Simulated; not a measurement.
The cost of calculations on Pt3H4

Pt3H4 has 7 atoms, and is taken here with a charge of −1 and with spin multiplicity 2. A run at the PBE0-D4/def2-TZVPD level (165 basis functions) needed 7.0 s, on 4 threads of an Arm Neoverse V1, building on an earlier run. Every run below took under ten seconds.

Neighbour distances: Pt–Pt 2.46 to 2.69 Å, Pt–H 1.51 to 2.05 Å. Single points, computed with an electronic-structure code. Settings: def2-TZVPD (165 functions); unrestricted; no search from other starts; core potential; started from an earlier run. Each run used 4 threads of an Arm Neoverse V1.

Method     Energy (hartree)  Wall time
PBE-D4     −360.70183        4.4 s
r²SCAN-D4  −360.71584        9.5 s
PBE0-D4    −360.51311        7.0 s

No ratio to PBE-D4 is drawn for r²SCAN-D4 or PBE0-D4, because of a start from an earlier run. The highest filled level lies above zero in at least one run, where the extra charge is then held only by the finite basis.

The PBE0-D4 run was launched with:
    dft run in.yaml --threads 4 --pin off --events-out ev --progress --plain --max-ram 3916MiB

Each time is the wall time of a single run on a host shared with other jobs, which makes it rough. The program was a development build of December 2026, and later builds may differ in speed. The results hold for the settings shown, and need not be converged.
